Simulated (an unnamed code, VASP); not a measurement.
# Timings for CaH: PBE and r²SCAN

The system is a crystal of composition CaH. A relaxation of cell and atoms at the r²SCAN level (2 atoms, 6×6×6 k mesh) needed 3.6 s in the unnamed code, on 2 threads of an Intel Xeon at 2.6 GHz (Ice Lake).

Starting cell: 2 atoms, space group Fm-3m, edges of 3.937 Å, angles of 60°, 21.58 Å³ per atom. Relaxation of cell and atoms, run with the unnamed code. Settings: plane waves to 500 eV with PAW; a 6×6×6 k mesh; no spin polarisation. r²SCAN took 3.6 s on 2 threads of an Intel Xeon at 2.6 GHz (Ice Lake). Result: relaxed volume 16.91 Å³/atom, no gap.

Another cell: 2 atoms, space group Fm-3m, edges of 3.639 Å, angles of 60°, 17.03 Å³ per atom. Single point, computed with VASP 6.6.1. Settings: plane waves to 520 eV with PAW (Ca_sv, H); an 18×18×18 k mesh; no spin polarisation; PBE. Result: no gap, pressure 0.0 GPa.

The r²SCAN run was launched with `dft run input.yaml --threads 2 --pin off --max-ram 5120MiB --backend cpu --events-out ev --progress --plain --runs-dir out`.

Times are wall-clock times, each measured once on a shared host, where other jobs can slow it. The times of the unnamed code are those of a development build of December 2026. Results belong to these settings; their convergence is not shown here.
